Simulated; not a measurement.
# What MP2 and BHLYP cost for CH5NOSi

CH5NOSi (SMILES OC1N[SiH2]1) has 9 atoms, and is taken here as neutral and with spin multiplicity 3, which need not be its ground state. A run at the BHLYP-D3(BJ)/cc-pVTZ level (194 basis functions) took 12 s, on 2 threads of an Arm Neoverse V1. Every run below took under a minute.

Neighbour distances include: Si–N 1.72 Å, Si–C 1.85 Å, C–O 1.40 Å, C–N 1.47 Å. Single point with forces, computed with an electronic-structure code. Settings: cc-pVTZ (194 functions); unrestricted. BHLYP-D3(BJ) took 12 s on 2 threads of an Arm Neoverse V1. Result: energy −460.34426 hartree, dipole 4.82 D.

Another geometry was used too. Neighbour distances include: Si–N 1.84 Å, Si–C 1.84 Å, C–O 1.48 Å, Si–H 1.40 to 1.49 Å. The geometry need not be a minimum. Single point with forces, run with an electronic-structure code. Settings: STO-3G (29 functions); unrestricted. MP2 (8 frozen orbitals) took 0.80 s on 2 threads of an Arm Neoverse V1. Result: energy −453.20377 hartree, correlation energy −0.12832 hartree.

The BHLYP-D3(BJ)/cc-pVTZ run was launched with `dft run in.yaml --threads 2 --pin off --events-out ev --progress --plain --max-ram 4352MiB`.

Each time is the wall time of a single run on a host shared with other jobs, which makes it rough. The times of the program are those of a development build of December 2026. Unless noted, its times include a search for a lower state from other starts. The results hold for the settings shown, and need not be converged.
